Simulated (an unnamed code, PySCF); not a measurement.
# Timings for CH7FO2Si2: PBE, CCSD(T) and more

CH7FO2Si2 (SMILES CO[SiH](F)O[SiH3]) has 13 atoms, and is taken here as neutral and with spin multiplicity 1. A run at the CCSD(T)/def2-TZVPP level (306 basis functions) took 14 s in the unnamed code, on one NVIDIA H100 GPU and 2 threads of an AMD EPYC 7R13 (Zen 3).

Neighbour distances include: Si–F 1.59 Å, Si–O 1.61 to 1.64 Å, C–O 1.41 Å, Si–H 1.47 to 1.48 Å. Single points, computed with the unnamed code. Each one ran with one NVIDIA H100 GPU and 2 threads of an AMD EPYC 7R13 (Zen 3).

| Method | Basis | Energy (hartree) | Correlation energy (hartree) | HOMO–LUMO gap (eV) | Dipole (D) | Wall time | Notes |
| --- | --- | --- | --- | --- | --- | --- | --- |
| PBE-D4 | def2-TZVPP (306 functions) | −871.32345 | – | 6.50 | 1.46 | 4.0 s | also forces |
| r²SCAN-D4 | def2-TZVPP (306 functions) | −871.75238 | – | 7.30 | 1.50 | 7.0 s | also forces |
| PBE0-D4 | def2-TZVPP (306 functions) | −871.39308 | – | 9.00 | – | 8.0 s |  |
| ωB97M-V | def2-TZVPP (306 functions) | −871.80670 | – | 13.11 | 1.53 | 10 s | also forces |
| ωB97X-V | def2-TZVPP (306 functions) | −871.75581 | – | 13.53 | – | 6.0 s |  |
| B2PLYP | def2-TZVPP (306 functions) | −871.51956 | – | – | – | 5.5 s | 14 frozen orbitals |
| MP2 | def2-QZVPP (578 functions) | −870.60695 | −1.22373 | – | – | 7.5 s | 14 frozen orbitals |
| CCSD(T) | def2-TZVPP (306 functions) | −870.56280 | −1.21361 | – | – | 14 s | 14 frozen orbitals |

No ratio to PBE-D4/def2-TZVPP is drawn for the higher levels, because of different settings or a GPU on a shared host.

Another geometry was used too. Neighbour distances include: Si–F 1.62 Å, Si–O 1.63 to 1.67 Å, C–O 1.40 Å, Si–H 1.48 to 1.49 Å. NMR calculations, computed with PySCF 2.14.0 (with in-house routines). Settings: pcSseg-1 (151 functions); density fitting. Each run used 1 thread of an Arm Neoverse N1.

| Method | Mean C shielding (ppm) | Mean H shielding (ppm) | HOMO–LUMO gap (eV) |
| --- | --- | --- | --- |
| PBE | 127.5 | 26.68 | 6.52 |
| B3LYP | 127.5 | 27.07 | 8.60 |

The CCSD(T)/def2-TZVPP run was launched with `dft run in.yaml --threads 2 --pin off --events-out ev --progress --plain --max-ram 32768MiB --backend cuda --devices 0, --max-vram 18GiB`.

Each time is the wall time of a single run on a host shared with other jobs, which makes it rough. Other jobs may have used the GPU too. The unnamed code was a development build of December 2026, and later builds may differ in speed. Unless noted, its times include a search for a lower state from other starts. The results hold for the settings shown, and need not be converged.
